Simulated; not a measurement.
# C4H5BFN: results and run times by method

C4H5BFN (SMILES NC1=C(F)C=CB1) has 12 atoms, and is taken here as neutral and with spin multiplicity 1. A run at the r²SCAN-D4/def2-SVP level (123 basis functions) finished in 1.2 s, on 2 threads of an Intel Xeon 6975P-C (Granite Rapids). Every run below took under ten seconds.

Neighbour distances include: C–F 1.37 Å, C–N 1.36 Å, C–C 1.35 to 1.45 Å, B–C 1.54 to 1.61 Å. Single points, run with an electronic-structure code. Hardware for each run: 2 threads of an Intel Xeon 6975P-C (Granite Rapids).

| Method | Basis | Energy (hartree) | HOMO–LUMO gap (eV) | Wall time | Notes |
| --- | --- | --- | --- | --- | --- |
| r²SCAN-D4 | def2-SVP (123 functions) | −334.37944 | 0.88 | 1.2 s | no search from other starts |
| HF | STO-3G (40 functions) | −328.58860 | – | 0.18 s |  |

No ratio is drawn from the two times, since the runs differ in settings.

The r²SCAN-D4/def2-SVP run was launched with `dft run input.yaml --threads 2 --pin off --max-ram 5220MiB --events-out events.jsonl --progress --plain --runs-dir runs`.

Each time is the wall time of a single run on a shared host, where other jobs can slow it. The times of the program are those of a development build of December 2026. Unless noted, its times include a search for a lower state from other starts. Results belong to these settings; their convergence is not shown here.
